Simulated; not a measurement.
The cost of calculations on Sn5Cl4

Sn5Cl4 has 9 atoms, and is taken here with a charge of +1 and with spin multiplicity 2. A run at the MP2/def2-SVP level (202 basis functions) needed 39 s, on 6 threads of an Intel Xeon at 2.5 GHz, building on an earlier run. Every run below took under a minute.

Neighbour distances: Sn–Sn 3.01 to 3.38 Å, Sn–Cl 2.38 to 2.71 Å. Single points, run with an electronic-structure code. Settings: def2-SVP (202 functions); unrestricted; no search from other starts; core potential; started from an earlier run. Hardware for each run: 6 threads of an Intel Xeon at 2.5 GHz.

Method     Energy (hartree)  Correlation energy (hartree)  Wall time  Notes
PBE-D4     −2911.10784       –                             20 s       also forces
r²SCAN-D4  −2912.11734       –                             32 s
PBE0-D4    −2911.27021       –                             31 s
PBE-QIDH   −2909.42595       –                             54 s       40 frozen orbitals
MP2        −2905.22154       −0.99451                      39 s       40 frozen orbitals

No ratio to PBE-D4 is drawn for the higher levels, since the runs differ in settings.

The MP2 run was launched with:
    dft run in.yaml --threads 6 --pin off --events-out ev --progress --plain --max-ram 7833MiB

Each time is the wall time of a single run on a shared host, where other jobs can slow it. The times of the program are those of a development build of December 2026. The results hold for the settings shown, and need not be converged.
